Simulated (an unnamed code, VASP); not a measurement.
# What PBE and B3LYP cost for TaO

The system is a crystal of composition TaO. A relaxation of cell and atoms at the B3LYP level (2 atoms, 5×5×4 k mesh) took 71 s in the unnamed code, on one NVIDIA H100 GPU and 2 threads of an AMD EPYC 7R13 (Zen 3).

Starting cell: 2 atoms, space group P6/mmm, edges of 3.066, 3.066 and 3.855 Å, angles of 90°, 90° and 120°, 15.69 Å³ per atom. Relaxations of cell and atoms, run with the unnamed code. Settings: plane waves to 420 eV with PAW; no spin polarisation.

| Method | k mesh | Relaxed volume (Å³/atom) | Gap (eV) | Wall time | Hardware |
| --- | --- | --- | --- | --- | --- |
| PBE | 10×10×7 | 15.69 | none | 4.3 s | 2 threads, Arm Neoverse V1 |
| HF | 5×5×4 | 15.95 | none | 73 s | 1 × NVIDIA H100 + 2 threads, AMD EPYC 7R13 (Zen 3) |
| B3LYP | 5×5×4 | 15.85 | none | 71 s | 1 × NVIDIA H100 + 2 threads, AMD EPYC 7R13 (Zen 3) |
| HSE06 | 5×5×4 | 15.37 | none | 55 s | 1 × NVIDIA H100 + 2 threads, AMD EPYC 7R13 (Zen 3) |
| PBE0 | 5×5×4 | 15.35 | none | 68 s | 1 × NVIDIA H100 + 2 threads, AMD EPYC 7R13 (Zen 3) |

No ratio to PBE is drawn for B3LYP, HSE06 or PBE0, since the runs differ in hardware and settings.

The cell is the same as at the start above. Single points with forces and stress, run with VASP 6.6.1. Settings: plane waves to 520 eV with PAW (O, Ta_pv); no spin polarisation.

| Method | k mesh | Gap (eV) | Pressure (GPa) | Hardware | Notes |
| --- | --- | --- | --- | --- | --- |
| PBE | 6×6×4 | none | −1.3 | 1 MPI rank, Intel Xeon Platinum 8488C (Sapphire Rapids) |  |
| HF | 5×5×4 | none | −3.8 | 1 MPI rank, virtual AMD Turin | also fields on a grid |
| B3LYP | 5×5×4 | none | 0.5 | 1 MPI rank, Intel Xeon Platinum 8559C (Emerald Rapids) |  |

Each step of the B3LYP (VASP) run was launched with `mpirun -np 1 vasp_std > vasp.out`.

Each time is the wall time of a single run on a host shared with other jobs, which makes it rough. Other jobs may have used the GPU too. The unnamed code was a development build of December 2026, and later builds may differ in speed. The 5×5×4 mesh is coarse, and a denser one would cost more. Results belong to these settings; their convergence is not shown here.
